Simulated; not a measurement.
# Timings for AlSiH4Cl2F: PBE, CCSD(T) and more

AlSiH4Cl2F has 9 atoms, and is taken here as neutral and with spin multiplicity 1. A run at the CCSD(T)/def2-TZVPP level (255 basis functions) needed 83 s, on 8 threads of an Arm Neoverse V1. Every run below took under five minutes.

Neighbour distances: Al–Cl 2.09 Å, Al–F 1.64 Å, Si–H 1.47 to 1.52 Å. No bond of normal length joins AlCl2F and SiH4, which come within 1.93 Å. The geometry need not be a minimum. Single points, computed with an electronic-structure code. Each one ran with 8 threads of an Arm Neoverse V1.

| Method | Basis | Energy (hartree) | Correlation energy (hartree) | HOMO–LUMO gap (eV) | Wall time | Notes |
| --- | --- | --- | --- | --- | --- | --- |
| LDA | def2-TZVPP (255 functions) | −1549.00797 | – | – | 0.90 s |  |
| PBE-D4 | def2-TZVPP (255 functions) | −1554.10613 | – | – | 1.4 s |  |
| B97M-V | def2-TZVPP (255 functions) | −1554.46739 | – | – | 5.5 s |  |
| r²SCAN-D4 | def2-TZVPP (255 functions) | −1554.72034 | – | – | 3.0 s |  |
| HF | STO-3G (45 functions) | −1534.35321 | – | – | 0.15 s |  |
| B3LYP-D4 | def2-TZVPP (255 functions) | −1554.96301 | – | – | 1.9 s |  |
| PBE0-D4 | def2-TZVPP (255 functions) | −1554.23747 | – | 8.07 | 2.3 s |  |
| ωB97M-V | def2-TZVPP (255 functions) | −1554.75724 | – | – | 6.0 s |  |
| B2PLYP | def2-TZVPP (255 functions) | −1554.32221 | – | – | 3.3 s | 21 frozen orbitals |
| MP2 | def2-QZVPP (457 functions) | −1552.90205 | −0.92516 | – | 11 s | 21 frozen orbitals |
| RPA@PBE | def2-TZVPP (255 functions) | −1553.27450 | −1.41397 | – | 3.1 s | 21 frozen orbitals |
| CCSD(T) | def2-TZVPP (255 functions) | −1552.86530 | −0.93563 | – | 83 s | 21 frozen orbitals |

With matching settings and hardware, B2PLYP/def2-TZVPP took about 2.3 times as long as PBE-D4/def2-TZVPP, RPA@PBE/def2-TZVPP about 2.2 times and CCSD(T)/def2-TZVPP about 59 times. No ratio to PBE-D4/def2-TZVPP is drawn for MP2/def2-QZVPP, since the runs differ in settings.

The CCSD(T)/def2-TZVPP run was launched with `dft run in.yaml --threads 8 --pin off --events-out ev --progress --plain --max-ram 19148MiB`.

Times are wall-clock times, each measured once on a host shared with other jobs, which makes it rough. The times of the program are those of a development build of December 2026. Unless noted, its times include a search for a lower state from other starts. The results hold for the settings shown, and need not be converged.
